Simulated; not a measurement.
# What r²SCAN and CCSD(T) cost for C5H9NSi2

C5H9NSi2 (SMILES [SiH3]c1cncc([SiH3])c1) has 17 atoms, and is taken here as neutral and with spin multiplicity 1. A run at the CCSD(T)/def2-SVP level (165 basis functions) needed 2.6 min, on 2 threads of an Intel Xeon at 2.5 GHz (Skylake/Cascade Lake). Every run below took under five minutes.

Neighbour distances include: Si–C 1.88 Å, C–N 1.33 Å, C–C 1.41 Å, Si–H 1.49 Å. Single points, computed with an electronic-structure code. Hardware for each run: 2 threads of an Intel Xeon at 2.5 GHz (Skylake/Cascade Lake).
- MP2 (def2-TZVPP, 396 functions; 16 frozen orbitals): 83 s; energy −828.22515 hartree, correlation energy −1.23126 hartree
- CCSD(T) (def2-SVP, 165 functions; 16 frozen orbitals): 2.6 min; energy −827.63847 hartree, correlation energy −1.12080 hartree

No cost ratio is given, since the runs differ in settings.

Another geometry was used too. Neighbour distances include: Si–C 1.88 to 1.89 Å, C–N 1.32 Å, C–C 1.39 Å, Si–H 1.46 to 1.47 Å. Single point, computed with an electronic-structure code. Settings: def2-SVP (165 functions); no search from other starts. r²SCAN-D4 took 9.0 s on 2 threads of an Intel Xeon at 2.5 GHz (Skylake/Cascade Lake). Result: energy −829.10092 hartree, HOMO–LUMO gap 4.21 eV.

The CCSD(T)/def2-SVP run was launched with `dft run input.yaml --threads 2 --pin off --max-ram 5220MiB --events-out events.jsonl --progress --plain --runs-dir runs`.

Times are wall-clock times, each measured once on a host shared with other jobs, which makes it rough. The times of the program are those of a development build of December 2026. Unless noted, its times include a search for a lower state from other starts. The results hold for the settings shown, and need not be converged.
